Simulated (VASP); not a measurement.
# What PBE and r²SCAN cost for Os

The system is a crystal of composition Os. A run at the r²SCAN level (2 atoms, 10×10×10 k mesh) needed 84 s in VASP, with 1 MPI rank on an Intel Xeon Platinum 8488C (Sapphire Rapids). Every run below took under ten minutes.

Cell: 2 atoms, space group Fd-3m, edges of 3.929 Å, angles of 60°, 21.45 Å³ per atom. Single points, computed with VASP 6.6.1. Settings: a 10×10×10 k mesh; no spin polarisation.

| Method | Basis | Gap (eV) | Pressure (GPa) | Wall time | Hardware |
| --- | --- | --- | --- | --- | --- |
| LDA | PAW (Os), 600 eV | none | −10.7 | 21 s | 1 MPI rank, AMD EPYC (Zen 5) |
| PBE | PAW (Os), 600 eV | none | −1.1 | 20 s | 1 MPI rank, AMD EPYC (Zen 5) |
| r²SCAN | PAW (Os), 520 eV | none | −5.4 | 84 s | 1 MPI rank, Intel Xeon Platinum 8488C (Sapphire Rapids) |

No ratio to PBE is drawn for r²SCAN, since the runs differ in hardware and settings. The time of r²SCAN includes a first step with PBE, which took 15 s.

Starting cell: 2 atoms, space group Fd-3m, edges of 3.901 Å, angles of 60°, 20.99 Å³ per atom. Relaxation of cell and atoms, computed with VASP 6.6.1. Settings: plane waves to 600 eV with PAW (Os); an 18×18×18 k mesh; no spin polarisation. r²SCAN took 6.8 min with 1 MPI rank on an Intel Xeon. Result: relaxed volume 20.89 Å³/atom, no gap.

The time of r²SCAN includes a first step with PBE, which took 38 s.

Each step of the r²SCAN (single point) run was launched with `mpirun -np 1 vasp_std > vasp.out`.

Times are wall-clock times, each measured once on a host shared with other jobs, which makes it rough. Results belong to these settings; their convergence is not shown here.
